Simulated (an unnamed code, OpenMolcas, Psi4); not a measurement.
The cost of calculations on C2H2F4

C2H2F4 (SMILES FCC(F)(F)F) has 8 atoms, and is taken here as neutral and with spin multiplicity 1. A run at the CCSD(T)/cc-pVDZ level (94 basis functions) took 55 s in the unnamed code, on 1 thread of an Arm Neoverse V1.

Neighbour distances: C–F 1.33 to 1.36 Å, C–C 1.51 Å, C–H 1.09 Å. Single points, run with the unnamed code. Settings: cc-pVDZ (94 functions). Each run used 1 thread of an Arm Neoverse V1.

Method     Energy (hartree)  Correlation energy (hartree)  HOMO–LUMO gap (eV)  Wall time  Notes
BLYP       −476.72925        –                             9.00                8.1 s
PBE        −476.33221        –                             9.00                8.1 s
r²SCAN     −476.60364        –                             9.96                18 s
HF         −474.68278        –                             20.02               3.9 s
B3LYP      −476.80127        –                             11.41               9.3 s
CAM-B3LYP  −476.67507        –                             14.49               10 s
ωB97M-V    −476.68502        –                             16.28               88 s
B2PLYP     −476.43671        –                             –                   14 s       6 frozen orbitals
MP2        −475.68826        −1.00548                      –                   4.5 s      6 frozen orbitals
RPA@PBE    −476.11370        −1.48647                      –                   13 s       6 frozen orbitals
CCSD(T)    −475.73445        −1.05167                      –                   55 s       6 frozen orbitals

At the same numerical settings on the same kind of machine, B2PLYP took about 1.7 times as long as PBE, MP2 about 0.56 times and RPA@PBE about 1.6 times. A ratio under one can come from fewer iterations or a quieter host. No ratio to PBE is drawn for r²SCAN or CCSD(T), since the runs differ in settings. MP2 gives 96 % of the correlation energy of CCSD(T).

The geometry is the same as above. Single points, run with Psi4 1.11. Settings: cc-pVDZ (94 functions).

Method   Energy (hartree)  Correlation energy (hartree)  HOMO–LUMO gap (eV)  Dipole (D)  Notes
PBE      −476.33221        –                             9.00                1.64
r²SCAN   −476.60365        –                             9.96                1.80
HF       −474.68278        –                             20.02               2.27
ωB97M-V  −476.68503        –                             16.28               1.84
B2PLYP   −476.43674        –                             –                   –           6 frozen orbitals; density fitting for correlation
MP2      −475.68826        −1.00548                      –                   –           6 frozen orbitals
MP3      −475.69979        −1.01700                      –                   –           6 frozen orbitals
CCSD     −475.71336        −1.03057                      –                   –           6 frozen orbitals

MP2 gives 98 % of the correlation energy of CCSD.

Neighbour distances at the start: C–F 1.35 to 1.37 Å, C–C 1.53 Å, C–H 1.11 Å. Geometry optimisations, run with the unnamed code.

Method     Basis                       Energy (hartree)  Dipole (D)  Wall time  Hardware                                                 Notes
PBE-D4     def2-SVP (94 functions)     −475.95772        1.75        8.1 s      4 threads, Intel Xeon at 2.5 GHz (Skylake/Cascade Lake)
r²SCAN-D4  def2-TZVPP (214 functions)  −476.79833        1.97        41 s       4 threads, Intel Xeon at 2.5 GHz (Skylake/Cascade Lake)
PBE0-D4    def2-TZVPP (214 functions)  −476.53761        1.97        14 s       4 threads, Intel Xeon Platinum 8488C (Sapphire Rapids)
B2PLYP     def2-TZVPP (214 functions)  −476.72453        –           2.7 min    4 threads, Intel Xeon at 2.5 GHz (Skylake/Cascade Lake)  6 frozen orbitals

No ratio to PBE-D4/def2-SVP is drawn for r²SCAN-D4/def2-TZVPP, PBE0-D4/def2-TZVPP or B2PLYP/def2-TZVPP, since the runs differ in hardware or settings.

Neighbour distances: C–F 1.33 to 1.36 Å, C–C 1.51 Å, C–H 1.09 Å. Single points, run with OpenMolcas 26.06. Settings: cc-pVDZ (94 functions). Each one ran with 1 thread of an Arm Neoverse V2.

Method  Energy (hartree)  Correlation energy (hartree)  HOMO–LUMO gap (eV)  Dipole (D)  Notes
PBE     −476.33221        –                             9.00                1.64        also forces
r²SCAN  −476.60364        –                             9.96                1.80        also forces
HF      −474.68278        –                             20.02               2.27        also forces
B3LYP   −476.80127        –                             11.41               1.82        also forces
B2PLYP  −476.43670        –                             –                   –           6 frozen orbitals
MP2     −475.68826        −1.00548                      –                   –           6 frozen orbitals

The CCSD(T)/cc-pVDZ run was launched with:
    dft run input.yaml --threads 1 --pin off --max-ram 3480MiB --events-out events.jsonl --progress --plain --runs-dir runs

Each time is the wall time of a single run on a host shared with other jobs, which makes it rough. The unnamed code was a development build of December 2026, and later builds may differ in speed. Unless noted, its times include a search for a lower state from other starts. Results belong to these settings; their convergence is not shown here.
